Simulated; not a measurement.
Timings for C4H5NO3: r²SCAN, CCSD(T) and more

C4H5NO3 (SMILES N=CC1COC(=O)O1) has 13 atoms, and is taken here as neutral and with spin multiplicity 1. A run at the CCSD(T)/def2-SVP level (137 basis functions) finished in 32 s, on 4 threads of an Arm Neoverse V1. Every run below took under a minute.

Neighbour distances include: C–O 1.18 to 1.42 Å, C–N 1.26 Å, C–C 1.51 to 1.53 Å, N–H 1.02 Å. Single points, computed with an electronic-structure code. Each run used 4 threads of an Arm Neoverse V1.

Method   Basis                       Energy (hartree)  Correlation energy (hartree)  Wall time  Notes
MP2      def2-TZVPP (318 functions)  −435.11049        −1.51708                      8.1 s      8 frozen orbitals
CCSD(T)  def2-SVP (137 functions)    −434.38143        −1.30089                      32 s       8 frozen orbitals

No cost ratio is given, since the runs differ in settings.

Another geometry was used too. Neighbour distances include: C–O 1.18 to 1.41 Å, C–N 1.25 Å, C–C 1.51 to 1.55 Å, N–H 1.02 Å. Single point, computed with an electronic-structure code. Settings: def2-SVP (137 functions); no search from other starts. r²SCAN-D4 took 1.9 s on 4 threads of an Arm Neoverse V1. Result: energy −435.28808 hartree.

The CCSD(T)/def2-SVP run was launched with:
    dft run input.yaml --threads 4 --pin off --max-ram 7830MiB --events-out events.jsonl --progress --plain --runs-dir runs

Times are wall-clock times, each measured once on a host shared with other jobs, which makes it rough. The program was a development build of December 2026, and later builds may differ in speed. Unless noted, its times include a search for a lower state from other starts. Results belong to these settings; their convergence is not shown here.
